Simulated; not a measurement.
# Timings for P4H4: PBE, RPA@HF and more

P4H4 has 8 atoms, and is taken here as neutral and with spin multiplicity 3, which need not be its ground state. A run at the RPA@HF/aug-cc-pVDZ level (144 basis functions) took 13 s, on 4 threads of an Arm Neoverse N1. Every run below took under a minute.

Neighbour distances: P–P 2.26 to 2.28 Å, P–H 1.43 to 1.44 Å. Single points, run with an electronic-structure code. Settings: def2-TZVP (172 functions); unrestricted; no search from other starts. Hardware for each run: 4 threads of an Arm Neoverse N1.

| Method | Energy (hartree) | Wall time | Notes |
| --- | --- | --- | --- |
| PBE-D4 | −1367.12376 | 13 s | started from an earlier run |
| r²SCAN-D4 | −1367.63316 | 37 s | started from an earlier run |
| PBE0-D4 | −1367.22469 | 36 s |  |

No ratio to PBE-D4 is drawn for r²SCAN-D4 or PBE0-D4, because of different settings or a start from an earlier run.

Another geometry was used too. Neighbour distances: P–P 2.08 to 2.10 Å, P–H 1.32 Å. The geometry need not be a minimum. Single point, computed with an electronic-structure code. Settings: aug-cc-pVDZ (144 functions); unrestricted; no search from other starts. RPA@HF (20 frozen orbitals) took 13 s on 4 threads of an Arm Neoverse N1. Result: energy −1365.64612 hartree, correlation energy −0.58290 hartree.

The RPA@HF/aug-cc-pVDZ run was launched with `dft run in.yaml --threads 4 --pin off --events-out ev --progress --plain --max-ram 3916MiB`.

Times are wall-clock times, each measured once on a host shared with other jobs, which makes it rough. The times of the program are those of a development build of December 2026. Results belong to these settings; their convergence is not shown here.
